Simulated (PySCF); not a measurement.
# How long does PBE0 take for C2H13BSi4?

C2H13BSi4 (SMILES CB(C)[SiH]1[SiH2][SiH2][SiH2]1) has 20 atoms, and is taken here as neutral and with spin multiplicity 1. An NMR calculation at the PBE0/pcSseg-1 level (212 basis functions) finished in 29 s in PySCF, on 1 thread of an Intel Xeon 6975P-C (Granite Rapids). Every run below took under a minute.

Neighbour distances include: Si–Si 2.36 to 2.37 Å, B–Si 2.02 Å, B–C 1.57 Å, Si–H 1.50 Å. NMR calculations, run with PySCF 2.14.0 (with in-house routines). Settings: pcSseg-1 (212 functions); density fitting. Each one ran with 1 thread of an Intel Xeon 6975P-C (Granite Rapids).
- PBE0 (also field gradients): 29 s; mean C shielding 161.0 ppm, mean H shielding 28.39 ppm, HOMO–LUMO gap 5.71 eV
- ωB97X-D: 38 s; mean C shielding 162.6 ppm, mean H shielding 28.61 ppm, HOMO–LUMO gap 9.24 eV

No ratio is drawn from the two times, since the runs differ in settings.

Each time is the wall time of a single run on a host shared with other jobs, which makes it rough. Results belong to these settings; their convergence is not shown here.
